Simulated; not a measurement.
# The cost of calculations on Ga16CAs16

The system is a supercell of composition Ga16CAs16 with a charge of −1 per cell. A run at the HSE06 level (33 atoms, 1×1×1 shifted k mesh) took 6.6 min, on 8 threads of an Arm Neoverse V2, building on an earlier run. Every run below took under ten minutes.

Cell: 33 atoms, edges of 9.812 Å, angles of 109.5°, 22.04 Å³ per atom. Single points with forces, run with an electronic-structure code. Settings: a 1×1×1 shifted k mesh; spin-polarised; total moment held. Hardware for each run: 8 threads of an Arm Neoverse V2.

| Method | Basis | Gap (eV) | Largest force (eV/Å) | Net moment (μB) | Wall time | Notes |
| --- | --- | --- | --- | --- | --- | --- |
| LDA | PAW (an earlier set), 420 eV | 0.49 | 0.312 | 1.00 | 17 s |  |
| PBE | PAW (an earlier set), 550 eV | 0.75 | 0.030 | 1.00 | 25 s |  |
| r²SCAN | PAW (an earlier set), 500 eV | 1.18 | 0.357 | 1.00 | 31 s |  |
| HSE06 | PAW (an earlier set), 420 eV | – | 0.249 | – | 6.6 min | started from an earlier run; also populations, field gradients and analysis of states |

No ratio to PBE is drawn for r²SCAN or HSE06, since the runs differ in settings. At one k point in this cell, the results of HSE06 may be off.

The HSE06 run was launched with `dft run input.yaml --threads 8 --pin off --max-ram 19783MiB --backend cpu --events-out ev --progress --plain --runs-dir out`.

Each time is the wall time of a single run on a shared host, where other jobs can slow it. The times of the program are those of a development build of December 2026. With spin, its times can include a search for a lower state. Gaps lie between the cell's highest filled and lowest empty level on the k mesh. The 1×1×1 mesh is coarse, and a denser one would cost more. Results belong to these settings; their convergence is not shown here.
